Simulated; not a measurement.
# How long does CCSD(T) take for Sn3?

Sn3 has 3 atoms, and is taken here with a charge of −1 and with spin multiplicity 2. A run at the CCSD(T)/def2-SVPD level (96 basis functions) finished in 7.0 s, on 4 threads of an AMD EPYC 9R45 (Zen 5), building on an earlier run.

Neighbour distances: Sn–Sn 2.68 Å. Single points, computed with an electronic-structure code. Settings: unrestricted; no search from other starts; core potential; started from an earlier run. Each one ran with 4 threads of an AMD EPYC 9R45 (Zen 5).
- PBE-D4 (def2-TZVPD, 168 functions; also forces): 2.2 s; energy −643.00938 hartree
- r²SCAN-D4 (def2-TZVPD, 168 functions): 2.4 s; energy −643.24291 hartree
- HSE06-D4 (def2-TZVPD, 168 functions): 2.4 s; energy −643.01769 hartree
- PBE0-D4 (def2-TZVPD, 168 functions): 2.8 s; energy −643.02016 hartree
- PBE-QIDH (def2-TZVPD, 168 functions; 12 frozen orbitals): 4.2 s; energy −642.41155 hartree
- CCSD(T) (def2-SVPD, 96 functions; 12 frozen orbitals): 7.0 s; energy −640.44448 hartree, correlation energy −0.32881 hartree

No ratio to PBE-D4/def2-TZVPD is drawn for the higher levels, since the runs differ in settings. The highest filled level lies above zero in at least one run, where the extra charge is then held only by the finite basis. ⟨S²⟩ of the unrestricted determinant reaches 2.04, against 0.75 for a pure spin state. The T1 diagnostic reaches 0.058, so coupled cluster is less dependable here than usual.

The CCSD(T)/def2-SVPD run was launched with `dft run in.yaml --threads 4 --pin off --events-out ev --progress --plain --max-ram 3916MiB`.

Each time is the wall time of a single run on a shared host, where other jobs can slow it. The times of the program are those of a development build of December 2026. The results hold for the settings shown, and need not be converged.
